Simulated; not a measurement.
# What PBE and CCSD(T) cost for BSiNH

BSiNH has 4 atoms, and is taken here with a charge of −1 and with spin multiplicity 1. A run at the CCSD(T)/def2-TZVPPD level (139 basis functions) finished in 10 s, on 2 threads of an Arm Neoverse V2.

Neighbour distances: Si–N 1.59 Å, B–Si 2.00 Å, B–H 1.22 Å. Single points, computed with an electronic-structure code. Settings: def2-TZVPPD (139 functions). Each one ran with 2 threads of an Arm Neoverse V2.

| Method | Energy (hartree) | Correlation energy (hartree) | HOMO–LUMO gap (eV) | Wall time | Notes |
| --- | --- | --- | --- | --- | --- |
| PBE-D4 | −369.36235 | – | – | 1.3 s |  |
| r²SCAN-D4 | −369.52715 | – | – | 1.9 s |  |
| B3LYP-D4 | −369.63230 | – | – | 1.5 s |  |
| PBE0-D4 | −369.37295 | – | 2.21 | 1.2 s |  |
| ωB97M-V | −369.54635 | – | – | 5.5 s |  |
| CCSD(T) | −368.98607 | −0.48472 | – | 10 s | 7 frozen orbitals |

At the same numerical settings on the same kind of machine, r²SCAN-D4 took about 1.5 times as long as PBE-D4, ωB97M-V about 4.2 times and CCSD(T) about 7.7 times.

The CCSD(T) run was launched with `dft run in.yaml --threads 2 --pin off --events-out ev --progress --plain --max-ram 4352MiB`.

Each time is the wall time of a single run on a host shared with other jobs, which makes it rough. The times of the program are those of a development build of December 2026. Unless noted, its times include a search for a lower state from other starts. Results belong to these settings; their convergence is not shown here.
